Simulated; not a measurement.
What PBE and r²SCAN cost for MgY3

The system is a crystal of composition MgY3. A run at the r²SCAN level (8 atoms, 6×6×6 k mesh) finished in 1.8 min, on 2 threads of an Arm Neoverse N1. Every run below took under five minutes.

Cell: 8 atoms, space group P6_3/mmc, edges of 7.053, 7.053 and 5.664 Å, angles of 90°, 90° and 120°, 30.50 Å³ per atom. Single points with forces and stress, run with an electronic-structure code. Settings: no spin polarisation.

Method  Basis        k mesh  Gap (eV)  Pressure (GPa)  Largest force (eV/Å)  Wall time  Hardware                                             Notes
PBE     PAW, 420 eV  3×3×4   none      −0.5            0.050                 9.7 s      1 thread, Intel Xeon Platinum 8259CL (Cascade Lake)
PBEsol  PAW, 500 eV  6×6×6   none      −2.1            0.080                 61 s       2 threads, Arm Neoverse N1                           also Bader charges and fields on a grid
r²SCAN  PAW, 500 eV  6×6×6   none      0.0             0.036                 1.8 min    2 threads, Arm Neoverse N1                           also Bader charges and fields on a grid

No ratio to PBE is drawn for r²SCAN, since the runs differ in hardware and settings.

The r²SCAN run was launched with:
    dft run input.yaml --threads 2 --pin off --max-ram 4096MiB --backend cpu --events-out ev --progress --plain --runs-dir out

Times are wall-clock times, each measured once on a shared host, where other jobs can slow it. The program was a development build of December 2026, and later builds may differ in speed. The results hold for the settings shown, and need not be converged.
